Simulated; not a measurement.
# GaSi7O16: results and run times by method

The system is a supercell of composition GaSi7O16 with a charge of +1 per cell. A run at the HSE06 level (24 atoms, 1×1×1 shifted k mesh) took 11 s, on 8 threads of an Intel Xeon 6975P-C (Granite Rapids), building on an earlier run. Every run below took under a minute.

Cell: 24 atoms, edges of 8.726, 8.726 and 7.186 Å, angles of 65.7°, 65.7° and 48.6°, 15.27 Å³ per atom. Single points with forces, run with an electronic-structure code. Settings: a 1×1×1 shifted k mesh; no spin polarisation. Hardware for each run: 8 threads of an Intel Xeon 6975P-C (Granite Rapids).
- PBE (plane waves to 550 eV with PAW (an earlier set)): 2.2 s; gap 0.14 eV, largest force 0.013 eV/Å
- r²SCAN (plane waves to 500 eV with PAW (an earlier set)): 3.0 s; gap 0.16 eV, largest force 0.352 eV/Å
- HSE06 (plane waves to 420 eV with PAW (an earlier set); started from an earlier run; also populations and analysis of states): 11 s; gap 0.56 eV, largest force 0.428 eV/Å

No ratio to PBE is drawn for r²SCAN or HSE06, since the runs differ in settings. At one k point in this cell, the results of HSE06 may be off.

The HSE06 run was launched with `dft run input.yaml --threads 8 --pin off --max-ram 18841MiB --backend cpu --events-out ev --progress --plain --runs-dir out`.

Times are wall-clock times, each measured once on a host shared with other jobs, which makes it rough. The times of the program are those of a development build of December 2026. Gaps lie between the cell's highest filled and lowest empty level on the k mesh. The 1×1×1 mesh is coarse, and a denser one would cost more. Results belong to these settings; their convergence is not shown here.
